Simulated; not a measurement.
# CAgO2: results and run times by method

CAgO2 has 4 atoms, and is taken here as neutral and with spin multiplicity 2. A run at the r²SCAN-D4/def2-SVP level (73 basis functions) needed 3.3 s, on 1 thread of an Arm Neoverse V1. Every run below took under ten seconds.

Neighbour distances: C–O 1.15 Å. No bond of normal length joins CO2 and Ag, which come within 2.77 Å. Single points, run with an electronic-structure code. Settings: unrestricted. Hardware for each run: 1 thread of an Arm Neoverse V1.

| Method | Basis | Energy (hartree) | Wall time | Notes |
| --- | --- | --- | --- | --- |
| r²SCAN-D4 | def2-SVP (73 functions) | −335.33374 | 3.3 s | no search from other starts; core potential |
| HF | STO-3G (42 functions) | −5331.60804 | 6.6 s |  |

No ratio is drawn from the two times, since the runs differ in settings.

The r²SCAN-D4/def2-SVP run was launched with `dft run input.yaml --threads 1 --pin off --max-ram 2610MiB --events-out events.jsonl --progress --plain --runs-dir runs`.

Times are wall-clock times, each measured once on a host shared with other jobs, which makes it rough. The times of the program are those of a development build of December 2026. Unless noted, its times include a search for a lower state from other starts. Results belong to these settings; their convergence is not shown here.
